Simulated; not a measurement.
C5H5NSe: results and run times by method

C5H5NSe (SMILES N#CC1C=CC[Se]1) has 12 atoms, and is taken here as neutral and with spin multiplicity 1. A run at the r²SCAN-D4/def2-SVP level (141 basis functions) finished in 2.4 s, on 4 threads of an Arm Neoverse V1. Every run below took under ten seconds.

Neighbour distances: C–Se 1.98 to 2.01 Å, C–N 1.14 Å, C–C 1.32 to 1.50 Å, C–H 1.08 to 1.10 Å. Single points, run with an electronic-structure code. Hardware for each run: 4 threads of an Arm Neoverse V1.

Method     Basis                     Energy (hartree)  Wall time  Notes
r²SCAN-D4  def2-SVP (141 functions)  −2649.17121       2.4 s      no search from other starts
HF         STO-3G (53 functions)     −2617.19586       0.26 s

No cost ratio is given, since the runs differ in settings.

The r²SCAN-D4/def2-SVP run was launched with:
    dft run input.yaml --threads 4 --pin off --max-ram 7830MiB --events-out events.jsonl --progress --plain --runs-dir runs

Times are wall-clock times, each measured once on a shared host, where other jobs can slow it. The program was a development build of December 2026, and later builds may differ in speed. Unless noted, its times include a search for a lower state from other starts. The results hold for the settings shown, and need not be converged.
